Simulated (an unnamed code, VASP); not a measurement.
# How long does r²SCAN take for Mg2Cu?

The system is a crystal of composition Mg2Cu. A relaxation of cell and atoms at the r²SCAN level (6 atoms, 6×6×6 k mesh) finished in 23 s in the unnamed code, on 1 thread of an AMD EPYC 9R45 (Zen 5).

Starting cell: 6 atoms, space group Fd-3m, edges of 5.175 Å, angles of 60°, 16.33 Å³ per atom. Relaxation of cell and atoms, computed with the unnamed code. Settings: plane waves to 500 eV with PAW; a 6×6×6 k mesh; no spin polarisation. r²SCAN took 23 s on 1 thread of an AMD EPYC 9R45 (Zen 5). Result: relaxed volume 19.15 Å³/atom, no gap.

Starting cell: 6 atoms, space group Fd-3m, edges of 5.428 Å, angles of 60°, 18.85 Å³ per atom. Relaxation of cell and atoms, computed with VASP 6.6.1. Settings: plane waves to 600 eV with PAW (Cu, Mg); an 8×8×8 k mesh; no spin polarisation. PBEsol result: relaxed volume 18.98 Å³/atom, no gap.

The r²SCAN run was launched with `dft run input.yaml --threads 1 --pin off --max-ram 2560MiB --backend cpu --events-out ev --progress --plain --runs-dir out`.

Each time is the wall time of a single run on a host shared with other jobs, which makes it rough. The unnamed code was a development build of December 2026, and later builds may differ in speed. The results hold for the settings shown, and need not be converged.
